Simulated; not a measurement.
# The cost of calculations on CHBrCl

CHBrCl has 4 atoms, and is taken here with a charge of −1 and with spin multiplicity 1. A run at the CCSD(T)/def2-TZVPPD level (162 basis functions) took 50 s, on 2 threads of an Arm Neoverse V1. Every run below took under a minute.

Neighbour distances: C–Br 1.83 Å, C–H 1.11 Å. No bond of normal length joins Cl and CHBr, which come within 3.00 Å. Single points, computed with an electronic-structure code. Settings: def2-TZVPPD (162 functions). Each run used 2 threads of an Arm Neoverse V1.

| Method | Energy (hartree) | Correlation energy (hartree) | HOMO–LUMO gap (eV) | Wall time | Notes |
| --- | --- | --- | --- | --- | --- |
| PBE-D4 | −3072.42062 | – | – | 2.8 s |  |
| r²SCAN-D4 | −3072.96718 | – | – | 4.6 s |  |
| B3LYP-D4 | −3073.09184 | – | – | 3.0 s |  |
| PBE0-D4 | −3072.53680 | – | 2.88 | 2.8 s |  |
| ωB97M-V | −3072.85002 | – | – | 9.0 s |  |
| CCSD(T) | −3071.01226 | −0.69695 | – | 50 s | 15 frozen orbitals |

With matching settings and hardware, r²SCAN-D4 took about 1.6 times as long as PBE-D4, ωB97M-V about 3.2 times and CCSD(T) about 18 times.

The CCSD(T) run was launched with `dft run in.yaml --threads 2 --pin off --events-out ev --progress --plain --max-ram 4352MiB`.

Times are wall-clock times, each measured once on a shared host, where other jobs can slow it. The times of the program are those of a development build of December 2026. Unless noted, its times include a search for a lower state from other starts. Results belong to these settings; their convergence is not shown here.
